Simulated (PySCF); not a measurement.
# C2H8O2PSi: results and run times by method

C2H8O2PSi (SMILES CC(=O)O[SiH2][PH3+]) has 14 atoms, and is taken here with a charge of +1 and with spin multiplicity 1. A TDDFT calculation at the PBE0/def2-SVPD level (198 basis functions) took 33 s in PySCF, on 1 thread of an Arm Neoverse V1.

Neighbour distances include: Si–P 2.31 Å, Si–O 1.65 Å, C–O 1.21 to 1.34 Å, C–C 1.48 Å. TDDFT calculations with polarisability, computed with PySCF 2.14.0 (with in-house routines). Settings: def2-SVPD (198 functions); density fitting. Each run used 1 thread of an Arm Neoverse V1.
- CAM-B3LYP (6 singlets and 5 triplets): 36 s; lowest singlet excitation 6.14 eV, HOMO–LUMO gap 10.33 eV
- PBE0 (6 singlets and 2 triplets; also fields on a grid): 33 s; lowest singlet excitation 6.08 eV, HOMO–LUMO gap 7.90 eV

No cost ratio is given, since the runs differ in settings.

Times are wall-clock times, each measured once on a host shared with other jobs, which makes it rough. Results belong to these settings; their convergence is not shown here.
